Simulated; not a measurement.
# In2Sb: results and run times by method

The system is a crystal of composition In2Sb. A run at the r²SCAN level (3 atoms, 12×12×10 k mesh) took 3.8 min, on 1 thread of an Intel Xeon at 2.5 GHz (Skylake/Cascade Lake). Every run below took under five minutes.

Cell: 3 atoms, space group P-3m1, edges of 4.444, 4.444 and 5.307 Å, angles of 90°, 90° and 120°, 30.25 Å³ per atom. Single points with forces, stress, bands on a path, DOS, Bader charges, populations and fields on a grid, run with an electronic-structure code. Settings: a 12×12×10 k mesh; no spin polarisation. Each run used 1 thread of an Intel Xeon at 2.5 GHz (Skylake/Cascade Lake).
- LDA (plane waves to 420 eV with PAW): 2.6 min; no gap, pressure −3.8 GPa, largest force 0.090 eV/Å
- PBE (plane waves to 420 eV with PAW): 2.8 min; no gap, pressure 0.0 GPa, largest force 0.001 eV/Å
- r²SCAN (plane waves to 500 eV with PAW): 3.8 min; no gap, pressure −1.4 GPa, largest force 0.055 eV/Å

No ratio to PBE is drawn for r²SCAN, since the runs differ in settings.

The r²SCAN run was launched with `dft run input.yaml --threads 1 --pin off --max-ram 2560MiB --backend cpu --events-out ev --progress --plain --runs-dir out`.

Times are wall-clock times, each measured once on a host shared with other jobs, which makes it rough. The program was a development build of December 2026, and later builds may differ in speed. The results hold for the settings shown, and need not be converged.
